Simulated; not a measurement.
# How long does CCSD(T) take for BSiNH5?

BSiNH5 has 8 atoms, and is taken here with a charge of −1 and with spin multiplicity 1. A run at the CCSD(T)/def2-TZVPPD level (207 basis functions) took 48 s, on 2 threads of an Arm Neoverse V1.

Neighbour distances include: B–Si 2.32 Å, B–N 1.35 Å, Si–H 1.53 to 1.65 Å, N–H 1.02 Å. Single points, computed with an electronic-structure code. Settings: def2-TZVPPD (207 functions). Hardware for each run: 2 threads of an Arm Neoverse V1.
- PBE-D4: 2.4 s; energy −371.87669 hartree
- r²SCAN-D4: 4.4 s; energy −372.05464 hartree
- B3LYP-D4: 3.3 s; energy −372.17606 hartree
- PBE0-D4: 3.1 s; energy −371.90724 hartree, HOMO–LUMO gap 4.63 eV
- ωB97M-V: 10 s; energy −372.06287 hartree
- CCSD(T) (7 frozen orbitals): 48 s; energy −371.50388 hartree, correlation energy −0.53918 hartree

At the same numerical settings on the same kind of machine, r²SCAN-D4 took about 1.9 times as long as PBE-D4, ωB97M-V about 4.2 times and CCSD(T) about 20 times.

The CCSD(T) run was launched with `dft run in.yaml --threads 2 --pin off --events-out ev --progress --plain --max-ram 4352MiB`.

Times are wall-clock times, each measured once on a host shared with other jobs, which makes it rough. The program was a development build of December 2026, and later builds may differ in speed. Unless noted, its times include a search for a lower state from other starts. Results belong to these settings; their convergence is not shown here.
